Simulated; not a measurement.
# Y2Zr6O15 at 3 levels of theory: results, times and hardware

The system is a periodic cell of composition Y2Zr6O15. A relaxation of cell and atoms at the r²SCAN level (23 atoms, 2×4×4 k mesh) took 6.3 min, on 8 threads of an Intel Xeon at 2.5 GHz (Skylake/Cascade Lake). Every run below took under ten minutes.

Starting cell: 23 atoms, space group P1, edges of 10.249, 5.182 and 5.308 Å, angles of 90°, 99.6° and 90°, 12.09 Å³ per atom. Relaxations of cell and atoms, run with an electronic-structure code. Settings: a 2×4×4 k mesh; no spin polarisation.
- PBE (plane waves to 420 eV with PAW (an earlier set)): 93 s on 8 threads of an Intel Xeon Platinum 8488C (Sapphire Rapids); relaxed volume 13.07 Å³/atom, gap 3.27 eV
- PBEsol (plane waves to 420 eV with PAW (an earlier set)): 85 s on 8 threads of an Intel Xeon Platinum 8488C (Sapphire Rapids); relaxed volume 12.63 Å³/atom, gap 3.16 eV
- r²SCAN (plane waves to 500 eV with PAW (an earlier set)): 6.3 min on 8 threads of an Intel Xeon at 2.5 GHz (Skylake/Cascade Lake); relaxed volume 12.84 Å³/atom, gap 3.56 eV

No ratio to PBE is drawn for r²SCAN, since the runs differ in hardware and settings.

The r²SCAN run was launched with `dft run input.yaml --threads 8 --pin off --max-ram 24576MiB --backend cpu --events-out ev --progress --plain --runs-dir out`.

Times are wall-clock times, each measured once on a shared host, where other jobs can slow it. The times of the program are those of a development build of December 2026. Gaps are read on the k mesh, which can miss the band edges. The results hold for the settings shown, and need not be converged.
